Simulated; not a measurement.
# Timings for AlSiO2F: HF and r²SCAN

AlSiO2F has 5 atoms, and is taken here as neutral and with spin multiplicity 3, which need not be its ground state. A run at the r²SCAN-D4/def2-SVP level (78 basis functions) needed 4.8 s, on 1 thread of an Arm Neoverse V2.

Neighbour distances: Al–F 1.67 Å, Si–O 1.51 to 1.61 Å, Al–O 1.69 Å. Single points, run with an electronic-structure code. Settings: unrestricted. Each one ran with 1 thread of an Arm Neoverse V2.

| Method | Basis | Energy (hartree) | Wall time | Notes |
| --- | --- | --- | --- | --- |
| r²SCAN-D4 | def2-SVP (78 functions) | −781.77133 | 4.8 s | no search from other starts |
| HF | STO-3G (33 functions) | −770.28230 | 1.1 s |  |

No ratio is drawn from the two times, since the runs differ in settings.

The r²SCAN-D4/def2-SVP run was launched with `dft run input.yaml --threads 1 --pin off --max-ram 2610MiB --events-out events.jsonl --progress --plain --runs-dir runs`.

Each time is the wall time of a single run on a shared host, where other jobs can slow it. The program was a development build of December 2026, and later builds may differ in speed. Unless noted, its times include a search for a lower state from other starts. The results hold for the settings shown, and need not be converged.
